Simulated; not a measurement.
What PBE and CCSD(T) cost for SiHCl2F

SiHCl2F has 5 atoms, and is taken here as neutral and with spin multiplicity 1. A run at the CCSD(T)/def2-TZVPP level (171 basis functions) needed 35 s, on 2 threads of an Arm Neoverse V1. Every run below took under a minute.

Neighbour distances: Si–Cl 2.08 Å, F–H 0.92 Å. No bond of normal length joins SiCl2 and HF, which come within 2.65 Å. Single points, computed with an electronic-structure code. Each one ran with 2 threads of an Arm Neoverse V1.

Method     Basis                       Energy (hartree)  Correlation energy (hartree)  HOMO–LUMO gap (eV)  Wall time  Notes
LDA        def2-TZVPP (171 functions)  −1305.72430       –                             –                   0.95 s
PBE-D4     def2-TZVPP (171 functions)  −1309.88037       –                             –                   1.4 s
B97M-V     def2-TZVPP (171 functions)  −1310.13960       –                             –                   6.5 s
r²SCAN-D4  def2-TZVPP (171 functions)  −1310.36047       –                             –                   3.7 s
HF         STO-3G (33 functions)       −1293.42534       –                             –                   0.10 s
B3LYP-D4   def2-TZVPP (171 functions)  −1310.54883       –                             –                   2.4 s
PBE0-D4    def2-TZVPP (171 functions)  −1309.97476       –                             5.15                2.5 s
ωB97M-V    def2-TZVPP (171 functions)  −1310.40771       –                             –                   8.0 s
B2PLYP     def2-TZVPP (171 functions)  −1310.06009       –                             –                   4.3 s      16 frozen orbitals
MP2        def2-QZVPP (297 functions)  −1308.96037       −0.82058                      –                   11 s       16 frozen orbitals
RPA@PBE    def2-TZVPP (171 functions)  −1309.24860       −1.19856                      –                   3.3 s      16 frozen orbitals
CCSD(T)    def2-TZVPP (171 functions)  −1308.91894       −0.81784                      –                   35 s       16 frozen orbitals

On like hardware and at like settings, B2PLYP/def2-TZVPP took about 3.0 times as long as PBE-D4/def2-TZVPP, RPA@PBE/def2-TZVPP about 2.3 times and CCSD(T)/def2-TZVPP about 24 times. No ratio to PBE-D4/def2-TZVPP is drawn for MP2/def2-QZVPP, since the runs differ in settings.

The CCSD(T)/def2-TZVPP run was launched with:
    dft run in.yaml --threads 2 --pin off --events-out ev --progress --plain --max-ram 4352MiB

Times are wall-clock times, each measured once on a shared host, where other jobs can slow it. The times of the program are those of a development build of December 2026. Unless noted, its times include a search for a lower state from other starts. The results hold for the settings shown, and need not be converged.
